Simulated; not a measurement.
# AlH3SCl2 at 2 levels of theory: results, times and hardware

AlH3SCl2 has 7 atoms, and is taken here as neutral and with spin multiplicity 1. A geometry optimisation at the PBE0/def2-SVP level (87 basis functions) finished in 15 s, on 2 threads of an Arm Neoverse V2.

Neighbour distances at the start: Al–Cl 2.09 Å, Al–S 2.23 Å, S–H 1.35 Å, H–H 0.72 Å. No bond of normal length joins AlHSCl2 and H2, which come within 2.43 Å. Geometry optimisation, computed with an electronic-structure code. Settings: def2-SVP (87 functions). PBE0 took 15 s on 2 threads of an Arm Neoverse V2. Result: energy −1561.93561 hartree, dipole 1.85 D.

Neighbour distances at the start: Al–Cl 2.09 Å, Al–S 2.23 Å, S–H 1.35 Å, H–H 0.72 Å. No bond of normal length joins AlHSCl2 and H2, which come within 2.42 Å. Geometry optimisation, run with an electronic-structure code. Settings: def2-SVP (87 functions). r²SCAN-D4 took 32 s on 2 threads of an Arm Neoverse V1. Result: energy −1562.39029 hartree, dipole 1.90 D.

The PBE0 run was launched with `dft run input.yaml --threads 2 --pin off --max-ram 3072MiB --backend cpu --events-out ev --progress --plain --runs-dir out`.

Times are wall-clock times, each measured once on a shared host, where other jobs can slow it. The times of the program are those of a development build of December 2026. Unless noted, its times include a search for a lower state from other starts. Results belong to these settings; their convergence is not shown here.
